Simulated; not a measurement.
# C3F8O: results and run times by method

C3F8O (SMILES FC(F)(F)OC(F)(F)C(F)(F)F) has 12 atoms, and is taken here as neutral and with spin multiplicity 1. A run at the CCSD(T)/def2-TZVPP level (372 basis functions) finished in 21 s, on one NVIDIA H100 GPU and 4 threads of an AMD EPYC 7R13 (Zen 3). Every run below took under a minute.

Neighbour distances: C–F 1.32 to 1.33 Å, C–O 1.37 to 1.38 Å, C–C 1.56 Å. Single points, computed with an electronic-structure code. Hardware for each run: one NVIDIA H100 GPU and 4 threads of an AMD EPYC 7R13 (Zen 3).

| Method | Basis | Energy (hartree) | Correlation energy (hartree) | HOMO–LUMO gap (eV) | Dipole (D) | Wall time | Notes |
| --- | --- | --- | --- | --- | --- | --- | --- |
| LDA | def2-TZVPP (372 functions) | −982.18827 | – | 9.43 | – | 1.7 s |  |
| revPBE-D4 | def2-TZVPP (372 functions) | −988.43632 | – | 9.64 | – | 1.7 s |  |
| B97M-V | def2-TZVPP (372 functions) | −988.43767 | – | 10.76 | – | 2.2 s |  |
| r²SCAN-D4 | def2-TZVPP (372 functions) | −988.33542 | – | 10.46 | 0.08 | 2.1 s | also forces |
| HSE06-D4 | def2-TZVPP (372 functions) | −987.75243 | – | 11.93 | – | 1.7 s |  |
| PBE0-D4 | def2-TZVPP (372 functions) | −987.79260 | – | 12.73 | – | 1.9 s |  |
| r²SCAN0-D4 | def2-TZVPP (372 functions) | −988.19996 | – | 13.30 | – | 1.8 s |  |
| B2PLYP | def2-TZVPP (372 functions) | −988.18111 | – | – | – | 2.4 s | 12 frozen orbitals |
| MP2 | def2-QZVPP (684 functions) | −987.38076 | −2.90728 | – | – | 4.1 s | 12 frozen orbitals |
| RPA@PBE | def2-TZVPP (372 functions) | −988.22850 | −3.95658 | – | – | 5.5 s | 12 frozen orbitals |
| CCSD(T) | def2-TZVPP (372 functions) | −987.18819 | −2.75662 | – | – | 21 s | 12 frozen orbitals |

No ratio to LDA/def2-TZVPP is drawn for the higher levels, because of different settings or a GPU on a shared host.

The CCSD(T)/def2-TZVPP run was launched with `dft run in.yaml --threads 4 --pin off --events-out ev --progress --plain --max-ram 41984MiB --backend cuda --devices 0, --max-vram 37GiB`.

Each time is the wall time of a single run on a shared host, where other jobs can slow it. Other jobs may have used the GPU too. The times of the program are those of a development build of December 2026. Unless noted, its times include a search for a lower state from other starts. The results hold for the settings shown, and need not be converged.
